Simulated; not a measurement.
# Li2V2GeSiO10: results and run times by method

The system is a crystal of composition Li2V2GeSiO10. A run at the r²SCAN level (16 atoms, 5×4×4 k mesh) needed 73 s, on 1 thread of an Intel Xeon Platinum 8488C (Sapphire Rapids). Every run below took under five minutes.

Cell: 16 atoms, space group Pm, edges of 4.654, 6.383 and 6.482 Å, angles of 90°, 92.4° and 90°, 12.02 Å³ per atom. Single points with forces, stress, populations and field gradients, run with an electronic-structure code. Settings: a 5×4×4 k mesh; no spin polarisation. Hardware for each run: 1 thread of an Intel Xeon Platinum 8488C (Sapphire Rapids).
- PBE (plane waves to 420 eV with PAW): 46 s; gap 1.84 eV, pressure −2.1 GPa, largest force 1.164 eV/Å
- r²SCAN (plane waves to 500 eV with PAW): 73 s; gap 2.11 eV, pressure −7.5 GPa, largest force 1.677 eV/Å

No cost ratio is given, since the runs differ in settings. The forces show that the atoms are well away from equilibrium.

The r²SCAN run was launched with `dft run input.yaml --threads 1 --pin off --max-ram 2560MiB --backend cpu --events-out ev --progress --plain --runs-dir out`.

Times are wall-clock times, each measured once on a host shared with other jobs, which makes it rough. The program was a development build of December 2026, and later builds may differ in speed. Gaps are read on the k mesh, which can miss the band edges. The results hold for the settings shown, and need not be converged.
